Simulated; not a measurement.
# Timings for Si3Bi2TeSe2: PBE and r²SCAN

The system is a crystal of composition Si3Bi2TeSe2. A run at the r²SCAN level (8 atoms, 10×10×2 k mesh) needed 5.8 min, on 1 thread of an Intel Xeon Gold 6455B (Sapphire Rapids).

Cell: 8 atoms, space group Cm, edges of 3.935, 3.935 and 15.733 Å, angles of 100.2°, 100.2° and 58°, 25.28 Å³ per atom. Single points with forces, stress, bands on a path, DOS, Bader charges, populations and fields on a grid, run with an electronic-structure code. Settings: a 10×10×2 k mesh; no spin polarisation. Each run used 1 thread of an Intel Xeon Gold 6455B (Sapphire Rapids).

| Method | Basis | Gap (eV) | Pressure (GPa) | Largest force (eV/Å) | Wall time |
| --- | --- | --- | --- | --- | --- |
| PBE | PAW, 420 eV | none | 0.0 | 0.007 | 3.7 min |
| r²SCAN | PAW, 500 eV | none | −0.9 | 0.211 | 5.8 min |

No cost ratio is given, since the runs differ in settings.

The r²SCAN run was launched with `dft run input.yaml --threads 1 --pin off --max-ram 2560MiB --backend cpu --events-out ev --progress --plain --runs-dir out`.

Times are wall-clock times, each measured once on a shared host, where other jobs can slow it. The times of the program are those of a development build of December 2026. Results belong to these settings; their convergence is not shown here.
